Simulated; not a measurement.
# What PBE and PBE0 cost for C2H3B

C2H3B has 6 atoms, and is taken here as neutral and with spin multiplicity 3, which need not be its ground state. A run at the PBE0-D4/def2-TZVP level (111 basis functions) took 1.1 s, on 4 threads of an Arm Neoverse V2. Every run below took under ten seconds.

Neighbour distances: C–C 1.21 Å, B–C 1.50 Å, C–H 1.07 Å, B–H 1.19 Å. Single points, run with an electronic-structure code. Settings: def2-TZVP (111 functions); unrestricted; no search from other starts. Each run used 4 threads of an Arm Neoverse V2.

| Method | Energy (hartree) | Wall time | Notes |
| --- | --- | --- | --- |
| PBE-D4 | −102.53945 | 0.75 s | started from an earlier run |
| r²SCAN-D4 | −102.62205 | 1.4 s | started from an earlier run |
| PBE0-D4 | −102.54520 | 1.1 s |  |

No ratio to PBE-D4 is drawn for r²SCAN-D4 or PBE0-D4, because of different settings or a start from an earlier run.

The PBE0-D4 run was launched with `dft run in.yaml --threads 4 --pin off --events-out ev --progress --plain --max-ram 3916MiB`.

Each time is the wall time of a single run on a shared host, where other jobs can slow it. The times of the program are those of a development build of December 2026. Results belong to these settings; their convergence is not shown here.
